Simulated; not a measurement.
# How long does CCSDT(Q) take for PNH2?

PNH2 has 4 atoms, and is taken here with a charge of +1 and with spin multiplicity 4, which need not be its ground state. A run at the CCSDT(Q)/cc-pVDZ level (42 basis functions) needed 8.0 s, on 1 thread of an Intel Xeon 6975P-C (Granite Rapids). Every run below took under ten seconds.

Neighbour distances: P–N 1.68 Å, N–H 1.01 Å. Single points, run with an electronic-structure code. Settings: cc-pVDZ (42 functions); unrestricted. Each one ran with 1 thread of an Intel Xeon 6975P-C (Granite Rapids).

| Method | Energy (hartree) | Correlation energy (hartree) | Wall time | Notes |
| --- | --- | --- | --- | --- |
| BLYP | −396.82589 | – | 1.1 s |  |
| PBE | −396.61658 | – | 1.1 s |  |
| r²SCAN | −396.79294 | – | 2.1 s |  |
| HF | −395.98870 | – | 0.27 s |  |
| B3LYP | −396.86408 | – | 1.1 s |  |
| PBE0 | −396.65779 | – | 1.2 s |  |
| ωB97M-V | −396.79975 | – | 4.4 s |  |
| B2PLYP | −396.66501 | – | 1.4 s | 6 frozen orbitals |
| RPA@PBE | −396.34263 | −0.36756 | 1.7 s | 6 frozen orbitals |
| CCSD(T) | −396.22641 | −0.23772 | 1.3 s | 6 frozen orbitals |
| CCSDT(Q) | −396.22748 | −0.23878 | 8.0 s | 6 frozen orbitals |

No ratio to PBE is drawn for the higher levels, because of searches for a lower state. CCSDT(Q) lies 1.07 millihartree below CCSD(T).

The CCSDT(Q) run was launched with `dft run in.yaml --threads 1 --pin off --events-out ev --progress --plain --max-ram 2393MiB`.

Times are wall-clock times, each measured once on a host shared with other jobs, which makes it rough. The times of the program are those of a development build of December 2026. Unless noted, its times include a search for a lower state from other starts. Results belong to these settings; their convergence is not shown here.
